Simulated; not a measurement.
# VNH4SO2 at 2 levels of theory: results, times and hardware

VNH4SO2 (SMILES [NH2][V]([OH])([OH])=[S]) has 9 atoms, and is taken here as neutral and with spin multiplicity 3, which need not be its ground state. A run at the MP2/def2-SVP level (111 basis functions) took 23 s, on 4 threads of an Intel Xeon 6975P-C (Granite Rapids). Every run below took under a minute.

Neighbour distances include: V–S 2.00 Å, V–O 1.76 Å, V–N 1.82 Å, O–H 0.96 Å. Single points with forces, run with an electronic-structure code. Settings: unrestricted. Each run used 4 threads of an Intel Xeon 6975P-C (Granite Rapids).
- B3LYP-D3(BJ) (def2-mTZVPP, 152 functions; no search from other starts): 7.0 s; energy −1549.99943 hartree, dipole 1.54 D
- MP2 (def2-SVP, 111 functions; 13 frozen orbitals): 23 s; energy −1547.50176 hartree, correlation energy −1.00934 hartree

No ratio is drawn from the two times, since the runs differ in settings.

The MP2/def2-SVP run was launched with `dft run in.yaml --threads 4 --pin off --events-out ev --progress --plain --max-ram 10444MiB`.

Each time is the wall time of a single run on a shared host, where other jobs can slow it. The program was a development build of December 2026, and later builds may differ in speed. Unless noted, its times include a search for a lower state from other starts. Results belong to these settings; their convergence is not shown here.
